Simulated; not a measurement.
# What PBE and CCSD(T) cost for AgPH3

AgPH3 (SMILES P.[Ag+]) has 5 atoms, and is taken here with a charge of +1 and with spin multiplicity 1. A run at the CCSD(T)/def2-TZVPPD level (155 basis functions) finished in 18 s, on 2 threads of an Arm Neoverse V1. Every run below took under a minute.

Neighbour distances: P–H 1.40 Å. No bond of normal length joins Ag and PH3, which come within 3.58 Å. Single points, computed with an electronic-structure code. Settings: def2-TZVPPD (155 functions); core potential. Hardware for each run: 2 threads of an Arm Neoverse V1.

| Method | Energy (hartree) | Correlation energy (hartree) | HOMO–LUMO gap (eV) | Wall time | Notes |
| --- | --- | --- | --- | --- | --- |
| PBE-D4 | −489.71480 | – | – | 1.5 s |  |
| r²SCAN-D4 | −489.88493 | – | – | 2.8 s |  |
| B3LYP-D4 | −489.95327 | – | – | 2.1 s |  |
| PBE0-D4 | −489.73596 | – | 3.58 | 2.5 s |  |
| ωB97M-V | −489.77483 | – | – | 7.0 s |  |
| CCSD(T) | −489.20451 | −0.81241 | – | 18 s | 5 frozen orbitals |

With matching settings and hardware, r²SCAN-D4 took about 1.9 times as long as PBE-D4, ωB97M-V about 4.7 times and CCSD(T) about 12 times.

The CCSD(T) run was launched with `dft run in.yaml --threads 2 --pin off --events-out ev --progress --plain --max-ram 5222MiB`.

Each time is the wall time of a single run on a host shared with other jobs, which makes it rough. The times of the program are those of a development build of December 2026. Unless noted, its times include a search for a lower state from other starts. Results belong to these settings; their convergence is not shown here.
